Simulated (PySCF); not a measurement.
# GeH2I2 at 6 levels of theory: results, times and hardware

GeH2I2 has 5 atoms, and is taken here as neutral and with spin multiplicity 1. A run at the CCSD(T)/def2-TZVP level (160 basis functions) finished in 6.8 min in PySCF, on 4 threads of an AMD EPYC 7R43 (Zen 3).

Neighbour distances: Ge–I 2.52 to 2.99 Å, I–H 1.90 Å, Ge–H 1.56 to 1.69 Å. Single points, run with PySCF 2.14.0. Settings: density fitting; core potential. Hardware for each run: 4 threads of an AMD EPYC 7R43 (Zen 3).
- PBE-QIDH (def2-TZVPP, 176 functions; 17 frozen orbitals): 11 s; energy −2672.75279 hartree
- MP2 (def2-TZVPP, 176 functions; 17 frozen orbitals): 4.2 s; energy −2671.10327 hartree, correlation energy −1.26594 hartree
- CCSD(T) (def2-TZVP, 160 functions; 17 frozen orbitals): 6.8 min; energy −2671.07392 hartree, correlation energy −1.23756 hartree

At the same numerical settings on the same kind of machine, MP2/def2-TZVPP took about 0.37 times as long as PBE-QIDH/def2-TZVPP. A ratio under one can come from fewer iterations or a quieter host. No ratio to PBE-QIDH/def2-TZVPP is drawn for CCSD(T)/def2-TZVP, since the runs differ in settings.

Neighbour distances: Ge–I 2.52 to 2.99 Å, I–H 1.90 Å, Ge–H 1.56 to 1.69 Å. The geometry comes from a search for a transition state. Single points, run with PySCF 2.14.0. Settings: def2-TZVPP (176 functions); density fitting; core potential. Each run used 2 threads of an Intel Xeon at 2.5 GHz (Skylake/Cascade Lake).
- PBE-D4: 45 s; energy −2673.30302 hartree, HOMO–LUMO gap 2.35 eV, dipole 1.27 D
- r²SCAN-D4: 57 s; energy −2673.85747 hartree, HOMO–LUMO gap 2.60 eV, dipole 1.32 D
- PBE0-D4: 29 s; energy −2673.39946 hartree, HOMO–LUMO gap 3.85 eV, dipole 1.42 D

With matching settings and hardware, r²SCAN-D4 took about 1.3 times as long as PBE-D4, and PBE0-D4 about 0.64 times. A ratio under one can come from fewer iterations or a quieter host.

The CCSD(T)/def2-TZVP run was launched with `python input.py`.

Times are wall-clock times, each measured once on a shared host, where other jobs can slow it. The results hold for the settings shown, and need not be converged.
